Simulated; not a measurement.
# Timings for CH3OTe: PBE, CCSD(T) and more

CH3OTe has 6 atoms, and is taken here with a charge of −1 and with spin multiplicity 1. A run at the CCSD(T)/def2-TZVPPD level (187 basis functions) needed 2.1 min, on 2 threads of an Arm Neoverse V1. Every run below took under five minutes.

Neighbour distances: C–O 1.13 Å, Te–H 1.66 to 1.93 Å. No bond of normal length joins CO and H3Te, which come within 3.12 Å. Single points, computed with an electronic-structure code. Settings: def2-TZVPPD (187 functions); core potential. Each run used 2 threads of an Arm Neoverse V1.

| Method | Energy (hartree) | Correlation energy (hartree) | HOMO–LUMO gap (eV) | Wall time | Notes |
| --- | --- | --- | --- | --- | --- |
| PBE-D4 | −383.01746 | – | – | 2.1 s |  |
| r²SCAN-D4 | −383.19066 | – | – | 4.7 s |  |
| B3LYP-D4 | −383.25494 | – | – | 4.3 s |  |
| PBE0-D4 | −383.02684 | – | 3.27 | 3.1 s |  |
| ωB97M-V | −383.07445 | – | – | 13 s |  |
| CCSD(T) | −382.35814 | −0.90960 | – | 2.1 min | 6 frozen orbitals |

On like hardware and at like settings, r²SCAN-D4 took about 2.3 times as long as PBE-D4, ωB97M-V about 6.3 times and CCSD(T) about 60 times.

The CCSD(T) run was launched with `dft run in.yaml --threads 2 --pin off --events-out ev --progress --plain --max-ram 4352MiB`.

Times are wall-clock times, each measured once on a shared host, where other jobs can slow it. The program was a development build of December 2026, and later builds may differ in speed. Unless noted, its times include a search for a lower state from other starts. The results hold for the settings shown, and need not be converged.
